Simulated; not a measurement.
# What PBE and r²SCAN cost for W45H2

The system is a slab of composition W45H2. A run at the r²SCAN level (47 atoms, 4×4×1 k mesh) finished in 8.8 s, on one NVIDIA H100 GPU and 4 threads of an AMD EPYC 7R13 (Zen 3).

Cell: 47 atoms, edges of 9.480, 9.480 and 22.820 Å, angles of 90°. Single points with forces, computed with an electronic-structure code. Settings: a 4×4×1 k mesh; no spin polarisation. Each run used one NVIDIA H100 GPU and 4 threads of an AMD EPYC 7R13 (Zen 3).
- PBE (plane waves to 420 eV with PAW): 5.4 s; no gap, largest force 1.524 eV/Å
- revPBE-D3(BJ) (plane waves to 420 eV with PAW): 5.3 s; no gap, largest force 1.428 eV/Å
- r²SCAN (plane waves to 500 eV with PAW): 8.8 s; no gap, largest force 1.716 eV/Å

No ratio to PBE is drawn for r²SCAN, since the runs differ in settings. The forces show that the atoms are well away from equilibrium.

Times are wall-clock times, each measured once on a shared host, where other jobs can slow it. Other jobs may have used the GPU too. The program was a development build of December 2026, and later builds may differ in speed. Results belong to these settings; their convergence is not shown here.
